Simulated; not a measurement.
# BSiH2OF at 6 levels of theory: results, times and hardware

BSiH2OF has 6 atoms, and is taken here as neutral and with spin multiplicity 1. A run at the CCSD(T)/def2-TZVPP level (163 basis functions) needed 26 s, on 2 threads of an Intel Xeon Platinum 8175M (Skylake).

Neighbour distances: B–Si 2.03 Å, B–O 1.21 Å, Si–H 1.52 Å, F–H 0.94 Å. No bond of normal length joins HF and BSiHO, which come within 2.11 Å. Single points, run with an electronic-structure code. Settings: def2-TZVPP (163 functions). Each one ran with 2 threads of an Intel Xeon Platinum 8175M (Skylake).
- PBE-D4: 2.9 s; energy −490.33797 hartree
- r²SCAN-D4: 3.9 s; energy −490.56806 hartree
- B3LYP-D4: 3.3 s; energy −490.72830 hartree
- PBE0-D4: 2.8 s; energy −490.35953 hartree, HOMO–LUMO gap 4.53 eV
- ωB97M-V: 8.5 s; energy −490.62218 hartree
- CCSD(T) (8 frozen orbitals): 26 s; energy −489.90416 hartree, correlation energy −0.74503 hartree

On like hardware and at like settings, r²SCAN-D4 took about 1.3 times as long as PBE-D4, ωB97M-V about 3.0 times and CCSD(T) about 9.1 times.

The CCSD(T) run was launched with `dft run in.yaml --threads 2 --pin off --events-out ev --progress --plain --max-ram 4352MiB`.

Times are wall-clock times, each measured once on a host shared with other jobs, which makes it rough. The times of the program are those of a development build of December 2026. Unless noted, its times include a search for a lower state from other starts. The results hold for the settings shown, and need not be converged.
